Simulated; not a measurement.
# Timings for CH7BSSi: BLYP, CCSD(T) and more

CH7BSSi has 11 atoms, and is taken here as neutral and with spin multiplicity 1. A run at the CCSD(T)/def2-TZVPP level (244 basis functions) took 8.8 min, on 2 threads of an Arm Neoverse V1. Every run below took under ten minutes.

Neighbour distances include: C–S 1.85 Å, B–S 2.05 Å, Si–C 1.87 Å, B–C 1.57 Å. Single points, computed with an electronic-structure code. Each run used 2 threads of an Arm Neoverse V1.

| Method | Basis | Energy (hartree) | Correlation energy (hartree) | HOMO–LUMO gap (eV) | Dipole (D) | Wall time | Notes |
| --- | --- | --- | --- | --- | --- | --- | --- |
| BLYP-D4 | def2-TZVPP (244 functions) | −754.83983 | – | 5.33 | – | 3.8 s |  |
| revPBE-D4 | def2-TZVPP (244 functions) | −754.74983 | – | 5.40 | – | 3.5 s |  |
| B97M-V | def2-TZVPP (244 functions) | −754.71305 | – | 5.88 | – | 17 s |  |
| r²SCAN-D4 | def2-TZVPP (244 functions) | −754.77939 | – | 5.91 | 2.14 | 8.5 s | also forces |
| HSE06-D4 | def2-TZVPP (244 functions) | −754.51367 | – | 6.72 | – | 5.5 s |  |
| PBE0-D4 | def2-TZVPP (244 functions) | −754.53318 | – | 7.50 | – | 4.8 s |  |
| r²SCAN0-D4 | def2-TZVPP (244 functions) | −754.76897 | – | 7.86 | – | 8.0 s |  |
| PBE-QIDH | def2-TZVPP (244 functions) | −754.34648 | – | – | – | 9.5 s | 12 frozen orbitals |
| MP2 | def2-QZVPP (464 functions) | −753.77510 | −0.63977 | – | – | 49 s | 12 frozen orbitals |
| RPA@PBE | def2-TZVPP (244 functions) | −754.13486 | −1.07440 | – | – | 8.5 s | 12 frozen orbitals |
| CCSD(T) | def2-TZVPP (244 functions) | −753.79451 | −0.68265 | – | – | 8.8 min | 12 frozen orbitals |

At the same numerical settings on the same kind of machine, PBE-QIDH/def2-TZVPP took about 2.5 times as long as BLYP-D4/def2-TZVPP, RPA@PBE/def2-TZVPP about 2.2 times and CCSD(T)/def2-TZVPP about 140 times. No ratio to BLYP-D4/def2-TZVPP is drawn for r²SCAN-D4/def2-TZVPP or MP2/def2-QZVPP, since the runs differ in settings.

The CCSD(T)/def2-TZVPP run was launched with `dft run in.yaml --threads 2 --pin off --events-out ev --progress --plain --max-ram 4352MiB`.

Each time is the wall time of a single run on a shared host, where other jobs can slow it. The times of the program are those of a development build of December 2026. Unless noted, its times include a search for a lower state from other starts. Results belong to these settings; their convergence is not shown here.
